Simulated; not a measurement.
The cost of calculations on C4Ca

C4Ca has 5 atoms, and is taken here with a charge of +1 and with spin multiplicity 2. A run at the CCSD(T)/def2-TZVPP level (160 basis functions) needed 72 s, on 4 threads of an Arm Neoverse V2, building on an earlier run.

Neighbour distances: Ca–C 2.24 to 2.44 Å, C–C 1.38 to 1.54 Å. Single points, computed with an electronic-structure code. Settings: unrestricted; no search from other starts; started from an earlier run. Each one ran with 4 threads of an Arm Neoverse V2.

Method      Basis                       Energy (hartree)  Correlation energy (hartree)  Wall time  Notes
PBE-D4      def2-TZVP (160 functions)   −829.15378        –                             2.4 s      also forces
r²SCAN-D4   def2-TZVP (160 functions)   −829.44384        –                             4.4 s
PBE0-D4     def2-TZVP (160 functions)   −829.19983        –                             3.9 s
r²SCAN0-D4  def2-TZVP (160 functions)   −829.41771        –                             5.5 s
B2PLYP      def2-TZVP (160 functions)   −829.27678        –                             3.7 s      9 frozen orbitals
CCSD(T)     def2-TZVPP (160 functions)  −828.62610        −0.80537                      72 s       9 frozen orbitals

No ratio to PBE-D4/def2-TZVP is drawn for the higher levels, since the runs differ in settings.

The CCSD(T)/def2-TZVPP run was launched with:
    dft run in.yaml --threads 4 --pin off --events-out ev --progress --plain --max-ram 3916MiB

Each time is the wall time of a single run on a shared host, where other jobs can slow it. The program was a development build of December 2026, and later builds may differ in speed. Results belong to these settings; their convergence is not shown here.
